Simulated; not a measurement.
# Ti4RuC: results and run times by method

The system is a crystal of composition Ti4RuC. A run at the r²SCAN level (12 atoms, 10×10×2 k mesh) finished in 1.8 min, on 1 thread of an AMD EPYC (Zen 3).

Cell: 12 atoms, space group P4/nmm, edges of 3.080, 3.080 and 17.972 Å, angles of 90°, 14.20 Å³ per atom. Single points with forces and stress, computed with an electronic-structure code. Settings: no spin polarisation. Each run used 1 thread of an AMD EPYC (Zen 3).
- PBE (plane waves to 420 eV with PAW; 8×8×2 mesh): 35 s; no gap, pressure 0.1 GPa, largest force 0.058 eV/Å
- r²SCAN (plane waves to 500 eV with PAW; 10×10×2 mesh): 1.8 min; no gap, pressure −1.6 GPa, largest force 0.173 eV/Å

No cost ratio is given, since the runs differ in settings.

The r²SCAN run was launched with `dft run input.yaml --threads 1 --pin off --max-ram 2560MiB --backend cpu --events-out ev --progress --plain --runs-dir out`.

Times are wall-clock times, each measured once on a host shared with other jobs, which makes it rough. The program was a development build of December 2026, and later builds may differ in speed. Results belong to these settings; their convergence is not shown here.
